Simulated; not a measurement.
# The cost of calculations on CH6GeO

CH6GeO (SMILES C=O.[GeH4]) has 9 atoms, and is taken here as neutral and with spin multiplicity 1. A run at the CCSD(T)/def2-TZVPPD level (233 basis functions) took 55 s, on 4 threads of an Intel Xeon Platinum 8488C (Sapphire Rapids). Every run below took under a minute.

Neighbour distances: C–O 1.20 Å, Ge–H 1.53 to 1.54 Å, C–H 1.11 Å. No bond of normal length joins CH2O and GeH4, which come within 2.92 Å. Single points, run with an electronic-structure code. Each run used 4 threads of an Intel Xeon Platinum 8488C (Sapphire Rapids).

| Method | Basis | Energy (hartree) | Correlation energy (hartree) | HOMO–LUMO gap (eV) | Wall time | Notes |
| --- | --- | --- | --- | --- | --- | --- |
| BLYP-D4 | def2-TZVPPD (233 functions) | −2193.97046 | – | – | 1.3 s |  |
| PBE-D4 | def2-TZVPPD (233 functions) | −2193.48489 | – | – | 1.1 s |  |
| B97M-V | def2-TZVPPD (233 functions) | −2193.53352 | – | – | 3.5 s |  |
| r²SCAN-D4 | def2-TZVPPD (233 functions) | −2193.86538 | – | – | 1.9 s |  |
| HF | STO-3G (34 functions) | −2166.42673 | – | – | 0.15 s |  |
| HSE06-D4 | def2-TZVPPD (233 functions) | −2193.53838 | – | – | 1.8 s |  |
| PBE0-D4 | def2-TZVPPD (233 functions) | −2193.54460 | – | 6.51 | 1.7 s |  |
| ωB97M-V | def2-TZVPPD (233 functions) | −2193.76459 | – | – | 4.3 s |  |
| B2PLYP | def2-TZVPPD (233 functions) | −2193.48447 | – | – | 3.2 s | 11 frozen orbitals |
| MP2 | def2-QZVPPD (422 functions) | −2192.61417 | −0.96920 | – | 12 s | 11 frozen orbitals |
| CCSD(T) | def2-TZVPPD (233 functions) | −2192.33249 | −0.73457 | – | 55 s | 11 frozen orbitals |

At the same numerical settings on the same kind of machine, ωB97M-V/def2-TZVPPD took about 3.7 times as long as PBE-D4/def2-TZVPPD, B2PLYP/def2-TZVPPD about 2.7 times and CCSD(T)/def2-TZVPPD about 47 times. No ratio to PBE-D4/def2-TZVPPD is drawn for MP2/def2-QZVPPD, since the runs differ in settings.

The CCSD(T)/def2-TZVPPD run was launched with `dft run in.yaml --threads 4 --pin off --events-out ev --progress --plain --max-ram 9574MiB`.

Times are wall-clock times, each measured once on a shared host, where other jobs can slow it. The program was a development build of December 2026, and later builds may differ in speed. Unless noted, its times include a search for a lower state from other starts. Results belong to these settings; their convergence is not shown here.
